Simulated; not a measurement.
Mg31HfO32 at 4 levels of theory: results, times and hardware

The system is a supercell of composition Mg31HfO32 with a charge of −1 per cell. A run at the HSE06 level (64 atoms, 1×1×1 shifted k mesh) took 21 s, on one NVIDIA GB200 GPU and 8 threads of an Arm Neoverse V2. Every run below took under a minute.

Cell: 64 atoms, edges of 8.429 Å, angles of 90°, 9.36 Å³ per atom. Single points with forces, populations and analysis of states, run with an electronic-structure code. Settings: a 1×1×1 shifted k mesh; spin-polarised; symmetry off.

Method  Basis        Gap (eV)  Largest force (eV/Å)  Net moment (μB)  Wall time  Hardware
PBE     PAW, 420 eV  0.13      0.215                 1.00             9.3 s      1 × NVIDIA H100 + 2 threads, AMD EPYC 7R13 (Zen 3)
r²SCAN  PAW, 500 eV  0.08      0.690                 0.97             28 s       1 × NVIDIA H100 + 2 threads, AMD EPYC 7R13 (Zen 3)
HSE06   PAW, 420 eV  0.41      0.546                 1.00             21 s       1 × NVIDIA GB200 + 8 threads, Arm Neoverse V2
PBE0    PAW, 420 eV  1.09      0.562                 1.00             57 s       1 × NVIDIA H100 + 2 threads, AMD EPYC 7R13 (Zen 3)

No ratio to PBE is drawn for r²SCAN, HSE06 or PBE0, because of different hardware or settings or searches for a lower state. The gap is 0.28 eV wider with HSE06 than with PBE. At one k point in this cell, the results of HSE06 and PBE0 may be off.

The HSE06 run was launched with:
    dft run in.yaml --threads 8 --pin off --max-ram 118750MiB --runs-dir r --events-out ev --progress --plain --backend cuda --devices 0, --max-vram 170GiB

Each time is the wall time of a single run on a host shared with other jobs, which makes it rough. Other jobs may have used the GPU too. The program was a development build of December 2026, and later builds may differ in speed. With spin, its times can include a search for a lower state. Gaps lie between the cell's highest filled and lowest empty level on the k mesh. The 1×1×1 mesh is coarse, and a denser one would cost more. Results belong to these settings; their convergence is not shown here.
